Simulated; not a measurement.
What PBE and CCSD(T) cost for CH3NSi2

CH3NSi2 has 7 atoms, and is taken here as neutral and with spin multiplicity 1. A run at the CCSD(T)/def2-TZVPP level (188 basis functions) finished in 38 s, on 2 threads of an Arm Neoverse V1.

Neighbour distances include: Si–Si 2.26 Å, Si–N 1.69 Å, Si–C 1.74 to 1.82 Å, N–H 1.01 Å. Single points, computed with an electronic-structure code. Settings: def2-TZVPP (188 functions). Hardware for each run: 2 threads of an Arm Neoverse V1.

Method     Energy (hartree)  Correlation energy (hartree)  HOMO–LUMO gap (eV)  Wall time  Notes
PBE-D4     −673.24745        –                             –                   2.0 s
r²SCAN-D4  −673.54235        –                             –                   4.2 s
B3LYP-D4   −673.69884        –                             –                   2.7 s
PBE0-D4    −673.30018        –                             4.72                3.1 s
ωB97M-V    −673.57859        –                             –                   8.5 s
CCSD(T)    −672.56083        −0.63990                      –                   38 s       12 frozen orbitals

With matching settings and hardware, r²SCAN-D4 took about 2.0 times as long as PBE-D4, ωB97M-V about 4.2 times and CCSD(T) about 18 times.

The CCSD(T) run was launched with:
    dft run in.yaml --threads 2 --pin off --events-out ev --progress --plain --max-ram 4352MiB

Each time is the wall time of a single run on a shared host, where other jobs can slow it. The times of the program are those of a development build of December 2026. Unless noted, its times include a search for a lower state from other starts. Results belong to these settings; their convergence is not shown here.
